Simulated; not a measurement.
# What PBE and PBE0 cost for C14H30O4

C14H30O4 has 48 atoms, and is taken here with a charge of +1 and with spin multiplicity 2. A run at the PBE0-D4/def2-TZVP level (738 basis functions) needed 8.1 s, on one NVIDIA H100 GPU and 2 threads of an AMD EPYC 7R13 (Zen 3).

Neighbour distances: C–O 1.40 to 1.43 Å, C–C 1.53 to 1.54 Å, C–H 1.11 to 1.12 Å. Single points, computed with an electronic-structure code. Settings: def2-TZVP (738 functions); unrestricted; no search from other starts; density fitting. Each one ran with one NVIDIA H100 GPU and 2 threads of an AMD EPYC 7R13 (Zen 3).

| Method | Energy (hartree) | Wall time | Notes |
| --- | --- | --- | --- |
| PBE-D4 | −851.39380 | 5.0 s | started from an earlier run |
| LC-ωPBE | −851.87635 | 7.5 s | started from an earlier run |
| PBE0-D4 | −851.45112 | 8.1 s |  |

No ratio to PBE-D4 is drawn for LC-ωPBE or PBE0-D4, because of different settings or a start from an earlier run.

The PBE0-D4 run was launched with `dft run in.yaml --threads 2 --pin off --events-out ev --progress --plain --max-ram 22528MiB --backend cuda --devices 0, --max-vram 18GiB`.

Each time is the wall time of a single run on a shared host, where other jobs can slow it. Other jobs may have used the GPU too. The times of the program are those of a development build of December 2026. Results belong to these settings; their convergence is not shown here.
